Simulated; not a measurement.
C3H2ClFN2 at 3 levels of theory: results, times and hardware

C3H2ClFN2 (SMILES Fc1cc(Cl)[nH]n1) has 9 atoms, and is taken here as neutral and with spin multiplicity 1. A run at the CCSD(T)/def2-SVP level (112 basis functions) took 14 s, on 2 threads of an Arm Neoverse V2. Every run below took under a minute.

Neighbour distances include: C–Cl 1.71 Å, C–F 1.32 Å, N–N 1.35 Å, C–N 1.32 to 1.36 Å. Single points, run with an electronic-structure code. Each run used 2 threads of an Arm Neoverse V2.

Method   Basis                       Energy (hartree)  Correlation energy (hartree)  Wall time  Notes
MP2      def2-TZVPP (256 functions)  −784.00165        −1.30321                      6.3 s      11 frozen orbitals
CCSD(T)  def2-SVP (112 functions)    −783.25118        −1.09301                      14 s       11 frozen orbitals

No ratio is drawn from the two times, since the runs differ in settings.

Another geometry was used too. Neighbour distances include: C–Cl 1.70 Å, C–F 1.32 Å, N–N 1.33 Å, C–N 1.31 to 1.35 Å. Single point, run with an electronic-structure code. Settings: def2-SVP (112 functions); no search from other starts. r²SCAN-D4 took 1.9 s on 2 threads of an Arm Neoverse V2. Result: energy −784.45661 hartree, HOMO–LUMO gap 5.65 eV.

The CCSD(T)/def2-SVP run was launched with:
    dft run input.yaml --threads 2 --pin off --max-ram 5220MiB --events-out events.jsonl --progress --plain --runs-dir runs

Times are wall-clock times, each measured once on a host shared with other jobs, which makes it rough. The times of the program are those of a development build of December 2026. Unless noted, its times include a search for a lower state from other starts. Results belong to these settings; their convergence is not shown here.
